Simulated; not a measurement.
# Timings for CH6BNaOSi: HF and r²SCAN

CH6BNaOSi has 11 atoms, and is taken here as neutral and with spin multiplicity 1. A run at the r²SCAN-D4/def2-SVP level (105 basis functions) finished in 2.8 s, on 2 threads of an Arm Neoverse V1. Every run below took under ten seconds.

Neighbour distances include: B–Si 2.00 Å, Na–O 1.89 Å, Na–C 3.02 Å, Na–B 2.73 Å. Single points, run with an electronic-structure code. Each run used 2 threads of an Arm Neoverse V1.

| Method | Basis | Energy (hartree) | Wall time | Notes |
| --- | --- | --- | --- | --- |
| r²SCAN-D4 | def2-SVP (105 functions) | −593.24571 | 2.8 s | no search from other starts |
| HF | STO-3G (39 functions) | −584.66950 | 0.18 s |  |

No cost ratio is given, since the runs differ in settings.

The r²SCAN-D4/def2-SVP run was launched with `dft run input.yaml --threads 2 --pin off --max-ram 4350MiB --events-out events.jsonl --progress --plain --runs-dir runs`.

Each time is the wall time of a single run on a host shared with other jobs, which makes it rough. The times of the program are those of a development build of December 2026. Unless noted, its times include a search for a lower state from other starts. Results belong to these settings; their convergence is not shown here.
